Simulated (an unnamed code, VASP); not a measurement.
# Ge3Si: PBE and r²SCAN

The system is a crystal of composition Ge3Si. A relaxation of cell and atoms at the r²SCAN level (8 atoms, 10×6×6 k mesh) took 6.4 min in the unnamed code, on 1 thread of an Intel Xeon 6975P-C (Granite Rapids).

Starting cell: 8 atoms, space group P3m1, edges of 3.955, 6.538 and 6.850 Å, angles of 90°, 22.14 Å³ per atom. Relaxation of cell and atoms, run with the unnamed code. Settings: plane waves to 500 eV with PAW; a 10×6×6 k mesh; no spin polarisation. r²SCAN took 6.4 min on 1 thread of an Intel Xeon 6975P-C (Granite Rapids). Result: relaxed volume 22.04 Å³/atom, gap 0.34 eV.

Starting cell: 4 atoms, space group P3m1, edges of 4.382, 4.382 and 4.648 Å, angles of 90°, 90° and 120°, 19.32 Å³ per atom. Relaxation of cell and atoms, computed with VASP 6.6.1. Settings: plane waves to 500 eV with PAW (Ge_d, Si); a 5×5×4 k mesh; no spin polarisation; PBE. Result: relaxed volume 19.55 Å³/atom, no gap.

The r²SCAN run was launched with `dft run input.yaml --threads 1 --pin off --max-ram 2560MiB --backend cpu --events-out ev --progress --plain --runs-dir out`.

Times are wall-clock times, each measured once on a shared host, where other jobs can slow it. The unnamed code was a development build of December 2026, and later builds may differ in speed. Gaps are read on the k mesh, which can miss the band edges. Results belong to these settings; their convergence is not shown here.
